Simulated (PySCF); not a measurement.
# How long does CCSD(T) take for HfNH3I4?

HfNH3I4 has 9 atoms, and is taken here as neutral and with spin multiplicity 1. A run at the CCSD(T)/def2-SVP level (165 basis functions) finished in 12 min in PySCF, on 2 threads of an AMD EPYC 9R45 (Zen 5).

Neighbour distances: Hf–I 2.71 to 2.73 Å, Hf–N 2.40 Å, N–H 1.02 Å. Single points, run with PySCF 2.14.0. Settings: density fitting; core potential. Hardware for each run: 2 threads of an AMD EPYC 9R45 (Zen 5).

| Method | Basis | Energy (hartree) | Correlation energy (hartree) | HOMO–LUMO gap (eV) | Dipole (D) | Wall time | Notes |
| --- | --- | --- | --- | --- | --- | --- | --- |
| PBE-D4 | def2-TZVPP (329 functions) | −1295.67544 | – | 3.22 | 4.71 | 39 s |  |
| SVWN5 | def2-TZVPP (329 functions) | −1293.57105 | – | 3.16 | 4.74 | 33 s |  |
| r²SCAN-D4 | def2-TZVPP (329 functions) | −1296.22868 | – | 3.62 | 4.93 | 90 s |  |
| B3LYP-D4 | def2-TZVPP (329 functions) | −1296.17959 | – | 4.57 | 4.90 | 28 s |  |
| PBE0-D4 | def2-TZVPP (329 functions) | −1295.75348 | – | 4.97 | 4.93 | 24 s |  |
| ωB97M-V | def2-TZVPP (329 functions) | −1295.59035 | – | 8.83 | 5.08 | 2.0 min |  |
| PBE-QIDH | def2-TZVPP (329 functions) | −1295.05794 | – | – | – | 29 s | 17 frozen orbitals |
| MP2 | def2-TZVPP (329 functions) | −1293.23681 | −2.55717 | – | – | 15 s | 17 frozen orbitals |
| CCSD(T) | def2-SVP (165 functions) | −1291.50127 | −0.94961 | – | – | 12 min | 17 frozen orbitals |

On like hardware and at like settings, ωB97M-V/def2-TZVPP took about 3.0 times as long as PBE-D4/def2-TZVPP, PBE-QIDH/def2-TZVPP about 0.73 times and MP2/def2-TZVPP about 0.38 times. A ratio under one can come from fewer iterations or a quieter host. No ratio to PBE-D4/def2-TZVPP is drawn for CCSD(T)/def2-SVP, since the runs differ in settings.

The CCSD(T)/def2-SVP run was launched with `python input.py`.

Each time is the wall time of a single run on a host shared with other jobs, which makes it rough. The results hold for the settings shown, and need not be converged.
